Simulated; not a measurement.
# The cost of calculations on SnH2O2BrF

SnH2O2BrF (SMILES [OH][Sn]([OH])([F])[Br]) has 7 atoms, and is taken here as neutral and with spin multiplicity 1. A run at the CCSD(T)/def2-TZVPP level (219 basis functions) finished in 4.5 min, on 4 threads of an Arm Neoverse V2. Every run below took under five minutes.

Neighbour distances: Sn–Br 2.43 Å, Sn–F 1.91 Å, Sn–O 1.93 to 1.94 Å, O–H 0.96 Å. Single points, computed with an electronic-structure code. Settings: core potential. Each run used 4 threads of an Arm Neoverse V2.

| Method | Basis | Energy (hartree) | Correlation energy (hartree) | HOMO–LUMO gap (eV) | Dipole (D) | Wall time | Notes |
| --- | --- | --- | --- | --- | --- | --- | --- |
| LDA | def2-TZVPP (219 functions) | −3034.58764 | – | 4.18 | – | 1.1 s |  |
| revPBE-D4 | def2-TZVPP (219 functions) | −3039.94283 | – | 4.41 | – | 1.9 s |  |
| B97M-V | def2-TZVPP (219 functions) | −3039.64702 | – | 5.05 | – | 8.0 s |  |
| r²SCAN-D4 | def2-TZVPP (219 functions) | −3040.14794 | – | 4.94 | 1.67 | 4.3 s | also forces |
| HSE06-D4 | def2-TZVPP (219 functions) | −3039.63936 | – | 5.92 | – | 3.5 s |  |
| LC-ωPBE | def2-TZVPP (219 functions) | −3039.72999 | – | 11.77 | – | 2.5 s |  |
| PBE0-D4 | def2-TZVPP (219 functions) | −3039.64705 | – | 6.69 | – | 3.2 s |  |
| B2PLYP | def2-TZVPP (219 functions) | −3039.45458 | – | – | – | 6.0 s | 16 frozen orbitals |
| MP2 | def2-QZVPP (402 functions) | −3038.32330 | −1.92218 | – | – | 18 s | 16 frozen orbitals |
| RPA@PBE | def2-TZVPP (219 functions) | −3038.18615 | −1.93420 | – | – | 6.5 s | 16 frozen orbitals |
| CCSD(T) | def2-TZVPP (219 functions) | −3037.69931 | −1.36378 | – | – | 4.5 min | 16 frozen orbitals |

On like hardware and at like settings, B2PLYP/def2-TZVPP took about 5.2 times as long as LDA/def2-TZVPP, RPA@PBE/def2-TZVPP about 5.7 times and CCSD(T)/def2-TZVPP about 230 times. No ratio to LDA/def2-TZVPP is drawn for r²SCAN-D4/def2-TZVPP or MP2/def2-QZVPP, since the runs differ in settings.

The CCSD(T)/def2-TZVPP run was launched with `dft run in.yaml --threads 4 --pin off --events-out ev --progress --plain --max-ram 10444MiB`.

Each time is the wall time of a single run on a shared host, where other jobs can slow it. The times of the program are those of a development build of December 2026. Unless noted, its times include a search for a lower state from other starts. The results hold for the settings shown, and need not be converged.
